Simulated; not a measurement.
# How long does B3LYP take for BHOClF?

BHOClF has 5 atoms, and is taken here as neutral and with spin multiplicity 1. A geometry optimisation at the B3LYP-D4/def2-SVP level (65 basis functions) took 25 s, on 1 thread of an Arm Neoverse V2. Every run below took under a minute.

Neighbour distances at the start: B–Cl 1.86 Å, B–F 1.32 Å, B–O 1.41 Å, O–H 1.01 Å. Geometry optimisations, computed with an electronic-structure code. Settings: def2-SVP (65 functions).
- r²SCAN-D4: 48 s on 1 thread of an Arm Neoverse V1; energy −660.45998 hartree, dipole 2.03 D
- B3LYP-D4: 25 s on 1 thread of an Arm Neoverse V2; energy −660.60298 hartree, dipole 2.06 D
- PBE0-D4: 19 s on 1 thread of an Arm Neoverse V2; energy −660.22670 hartree, dipole 2.06 D

No ratio to r²SCAN-D4 is drawn for B3LYP-D4 or PBE0-D4, since the runs differ in hardware.

Neighbour distances at the start: B–Cl 1.86 Å, B–F 1.32 Å, B–O 1.41 Å, O–H 1.01 Å. Geometry optimisation, run with an electronic-structure code. Settings: def2-mTZVP (87 functions). LDA took 10 s on 1 thread of an Arm Neoverse V1. Result: energy −658.03478 hartree, dipole 1.99 D.

The B3LYP-D4/def2-SVP run was launched with `dft run input.yaml --threads 1 --pin off --max-ram 2048MiB --backend cpu --events-out ev --progress --plain --runs-dir out`.

Each time is the wall time of a single run on a shared host, where other jobs can slow it. The times of the program are those of a development build of December 2026. Unless noted, its times include a search for a lower state from other starts. Results belong to these settings; their convergence is not shown here.
